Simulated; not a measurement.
# Si2NH6OCl at 8 levels of theory: results, times and hardware

Si2NH6OCl (SMILES O[SiH2]N[SiH2]Cl) has 11 atoms, and is taken here as neutral and with spin multiplicity 1. A run at the CCSD(T)/def2-TZVPP level (272 basis functions) finished in 99 s, on 4 threads of an Intel Xeon at 2.8 GHz. Every run below took under five minutes.

Neighbour distances include: Si–Cl 2.06 Å, Si–O 1.64 Å, Si–N 1.71 to 1.73 Å, Si–H 1.48 to 1.49 Å. Single points, computed with an electronic-structure code. Hardware for each run: 4 threads of an Intel Xeon at 2.8 GHz.

| Method | Basis | Energy (hartree) | Correlation energy (hartree) | HOMO–LUMO gap (eV) | Dipole (D) | Wall time | Notes |
| --- | --- | --- | --- | --- | --- | --- | --- |
| PBE-D4 | def2-TZVPP (272 functions) | −1172.38535 | – | 6.23 | 2.00 | 2.4 s | also forces |
| r²SCAN-D4 | def2-TZVPP (272 functions) | −1172.87584 | – | 7.00 | 2.06 | 4.1 s | also forces |
| B3LYP-D4 | def2-TZVPP (272 functions) | −1173.10059 | – | 7.94 | 2.02 | 4.7 s | also forces |
| PBE0-D4 | def2-TZVPP (272 functions) | −1172.48801 | – | 8.45 | – | 3.2 s |  |
| ωB97X-V | def2-TZVPP (272 functions) | −1172.82257 | – | 12.81 | – | 7.0 s |  |
| B2PLYP | def2-TZVPP (272 functions) | −1172.56296 | – | – | – | 5.5 s | 17 frozen orbitals |
| MP2 | def2-QZVPP (504 functions) | −1171.43701 | −0.95890 | – | – | 18 s | 17 frozen orbitals |
| CCSD(T) | def2-TZVPP (272 functions) | −1171.41141 | −0.97160 | – | – | 99 s | 17 frozen orbitals |

With matching settings and hardware, r²SCAN-D4/def2-TZVPP took about 1.7 times as long as PBE-D4/def2-TZVPP, and B3LYP-D4/def2-TZVPP about 1.9 times. No ratio to PBE-D4/def2-TZVPP is drawn for the other higher levels, since the runs differ in settings.

The CCSD(T)/def2-TZVPP run was launched with `dft run in.yaml --threads 4 --pin off --events-out ev --progress --plain --max-ram 10444MiB`.

Times are wall-clock times, each measured once on a host shared with other jobs, which makes it rough. The program was a development build of December 2026, and later builds may differ in speed. Unless noted, its times include a search for a lower state from other starts. Results belong to these settings; their convergence is not shown here.
